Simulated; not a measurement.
# What r²SCAN and CCSD(T) cost for C2H7AlBBr

C2H7AlBBr (SMILES B[CH]1[Br+][AlH-]1[CH3]) has 12 atoms, and is taken here as neutral and with spin multiplicity 1. A run at the CCSD(T)/def2-SVP level (127 basis functions) finished in 47 s, on 2 threads of an AMD EPYC (Zen 3). Every run below took under a minute.

Neighbour distances include: Al–Br 2.60 Å, C–Br 2.04 Å, Al–C 1.95 to 2.04 Å, B–C 1.50 Å. Single points, computed with an electronic-structure code. Each one ran with 2 threads of an AMD EPYC (Zen 3).
- MP2 (def2-TZVPP, 281 functions; 17 frozen orbitals): 23 s; energy −2919.68219 hartree, correlation energy −0.81225 hartree
- CCSD(T) (def2-SVP, 127 functions; 17 frozen orbitals): 47 s; energy −2919.09399 hartree, correlation energy −0.74018 hartree

No cost ratio is given, since the runs differ in settings.

Another geometry was used too. Neighbour distances include: Al–Br 2.46 Å, C–Br 2.07 Å, Al–C 1.98 to 2.06 Å, B–C 1.50 Å. Single point, run with an electronic-structure code. Settings: def2-SVP (127 functions); no search from other starts. r²SCAN-D4 took 5.4 s on 2 threads of an AMD EPYC (Zen 3). Result: energy −2921.27822 hartree, HOMO–LUMO gap 4.75 eV.

The CCSD(T)/def2-SVP run was launched with `dft run input.yaml --threads 2 --pin off --max-ram 5220MiB --events-out events.jsonl --progress --plain --runs-dir runs`.

Times are wall-clock times, each measured once on a shared host, where other jobs can slow it. The program was a development build of December 2026, and later builds may differ in speed. Unless noted, its times include a search for a lower state from other starts. The results hold for the settings shown, and need not be converged.
